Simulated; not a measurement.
# The cost of calculations on CH3ClGeSi

CH3ClGeSi has 7 atoms, and is taken here as neutral and with spin multiplicity 1. A run at the r²SCAN-D4/def2-SVP level (97 basis functions) needed 2.0 s, on 2 threads of an Arm Neoverse V1. Every run below took under ten seconds.

Neighbour distances include: Ge–Cl 2.51 Å, Ge–Si 2.43 Å, Ge–C 2.06 Å, Si–Cl 2.31 Å. Single points, run with an electronic-structure code. Each run used 2 threads of an Arm Neoverse V1.
- r²SCAN-D4 (def2-SVP, 97 functions; no search from other starts): 2.0 s; energy −2865.96942 hartree
- HF (STO-3G, 44 functions): 0.22 s; energy −2831.05850 hartree

No ratio is drawn from the two times, since the runs differ in settings.

The r²SCAN-D4/def2-SVP run was launched with `dft run input.yaml --threads 2 --pin off --max-ram 4350MiB --events-out events.jsonl --progress --plain --runs-dir runs`.

Times are wall-clock times, each measured once on a shared host, where other jobs can slow it. The times of the program are those of a development build of December 2026. Unless noted, its times include a search for a lower state from other starts. Results belong to these settings; their convergence is not shown here.
